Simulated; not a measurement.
# Ti4S3 at 3 levels of theory: results, times and hardware

Ti4S3 has 7 atoms, and is taken here with a charge of +1 and with spin multiplicity 2. A run at the PBE0-D4/def2-TZVP level (291 basis functions) finished in 88 s, on 4 threads of an Arm Neoverse V2, building on an earlier run. Every run below took under five minutes.

Neighbour distances: Ti–Ti 2.53 to 3.00 Å, Ti–S 2.23 to 2.27 Å. Single points, computed with an electronic-structure code. Settings: def2-TZVP (291 functions); unrestricted; no search from other starts; started from an earlier run. Each one ran with 4 threads of an Arm Neoverse V2.

| Method | Energy (hartree) | Wall time | Notes |
| --- | --- | --- | --- |
| PBE-D4 | −4591.09814 | 61 s | also forces |
| r²SCAN-D4 | −4592.23860 | 2.1 min |  |
| PBE0-D4 | −4591.17562 | 88 s |  |

No ratio to PBE-D4 is drawn for r²SCAN-D4 or PBE0-D4, since the runs differ in settings. ⟨S²⟩ of the unrestricted determinant reaches 2.45, against 0.75 for a pure spin state.

The PBE0-D4 run was launched with `dft run in.yaml --threads 4 --pin off --events-out ev --progress --plain --max-ram 6963MiB`.

Times are wall-clock times, each measured once on a shared host, where other jobs can slow it. The times of the program are those of a development build of December 2026. Results belong to these settings; their convergence is not shown here.
